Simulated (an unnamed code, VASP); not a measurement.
# How long does r²SCAN take for Mg3As4Te?

The system is a crystal of composition Mg3As4Te. A relaxation of cell and atoms at the r²SCAN+rVV10 level (8 atoms, 6×6×4 k mesh) took 2.7 min in the unnamed code, on 4 threads of an Arm Neoverse V1.

Starting cell: 8 atoms, space group C2/m, edges of 7.270, 7.270 and 6.939 Å, angles of 102.3°, 102.3° and 28.5°, 21.31 Å³ per atom. Relaxation of cell and atoms, computed with the unnamed code. Settings: plane waves to 500 eV with PAW; a 6×6×4 k mesh; no spin polarisation. r²SCAN+rVV10 took 2.7 min on 4 threads of an Arm Neoverse V1. Result: relaxed volume 21.48 Å³/atom, no gap.

Starting cell: 8 atoms, space group C2/m, edges of 7.033, 7.033 and 7.064 Å, angles of 99.4°, 99.4° and 33.7°, 23.89 Å³ per atom. Relaxation of cell and atoms, run with VASP 6.6.1. Settings: plane waves to 600 eV with PAW (As, Mg, Te); a 6×6×4 k mesh; no spin polarisation; PBEsol. Result: relaxed volume 21.33 Å³/atom, no gap.

The r²SCAN+rVV10 run was launched with `dft run input.yaml --threads 4 --pin off --max-ram 4608MiB --backend cpu --events-out ev --progress --plain --runs-dir out`.

Each time is the wall time of a single run on a shared host, where other jobs can slow it. The unnamed code was a development build of December 2026, and later builds may differ in speed. Results belong to these settings; their convergence is not shown here.
